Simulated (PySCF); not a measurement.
# C8H8O4: results and run times by method

C8H8O4 (SMILES CC(=O)Oc1coc(C(C)=O)c1) has 20 atoms, and is taken here as neutral and with spin multiplicity 1. A run at the PBE0/def2-SVP level (208 basis functions) took 18 s in PySCF, on 1 thread of an Arm Neoverse V1. Every run below took under a minute.

Neighbour distances: C–O 1.20 to 1.37 Å, C–C 1.37 to 1.51 Å, C–H 1.07 to 1.09 Å. NMR calculation, computed with PySCF 2.14.0 (with in-house routines). Settings: 6-31G* (184 functions); density fitting. WP04 took 34 s on 1 thread of an Arm Neoverse V1. Result: mean C shielding 75.5 ppm, mean H shielding 29.25 ppm, HOMO–LUMO gap 4.46 eV.

The geometry is the same as above. Single point, run with PySCF 2.14.0 (with in-house routines). Settings: def2-SVP (208 functions); density fitting. PBE0 took 18 s on 1 thread of an Arm Neoverse V1. Result: energy −609.42356 hartree, HOMO–LUMO gap 5.50 eV, dipole 5.17 D.

Each time is the wall time of a single run on a shared host, where other jobs can slow it. Results belong to these settings; their convergence is not shown here.
